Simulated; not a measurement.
Timings for C4H2ClF3: r²SCAN, CCSD(T) and more

C4H2ClF3 (SMILES C=C(F)C(Cl)=C(F)F) has 10 atoms, and is taken here as neutral and with spin multiplicity 1. A run at the CCSD(T)/def2-SVP level (126 basis functions) finished in 25 s, on 2 threads of an Intel Xeon Platinum 8488C (Sapphire Rapids).

Neighbour distances: C–Cl 1.73 Å, C–F 1.30 to 1.33 Å, C–C 1.33 to 1.46 Å, C–H 1.09 Å. Single points, run with an electronic-structure code. Each one ran with 2 threads of an Intel Xeon Platinum 8488C (Sapphire Rapids).

Method   Basis                       Energy (hartree)  Correlation energy (hartree)  Wall time  Notes
MP2      def2-TZVPP (287 functions)  −912.13255        −1.54925                      11 s       12 frozen orbitals
CCSD(T)  def2-SVP (126 functions)    −911.14724        −1.27188                      25 s       12 frozen orbitals

No ratio is drawn from the two times, since the runs differ in settings.

Another geometry was used too. Neighbour distances: C–Cl 1.73 Å, C–F 1.32 to 1.35 Å, C–C 1.33 to 1.46 Å, C–H 1.07 Å. Single point, run with an electronic-structure code. Settings: def2-SVP (126 functions); no search from other starts. r²SCAN-D4 took 2.8 s on 2 threads of an Intel Xeon Platinum 8488C (Sapphire Rapids). Result: energy −912.56495 hartree.

The CCSD(T)/def2-SVP run was launched with:
    dft run input.yaml --threads 2 --pin off --max-ram 4350MiB --events-out events.jsonl --progress --plain --runs-dir runs

Each time is the wall time of a single run on a host shared with other jobs, which makes it rough. The program was a development build of December 2026, and later builds may differ in speed. Unless noted, its times include a search for a lower state from other starts. Results belong to these settings; their convergence is not shown here.
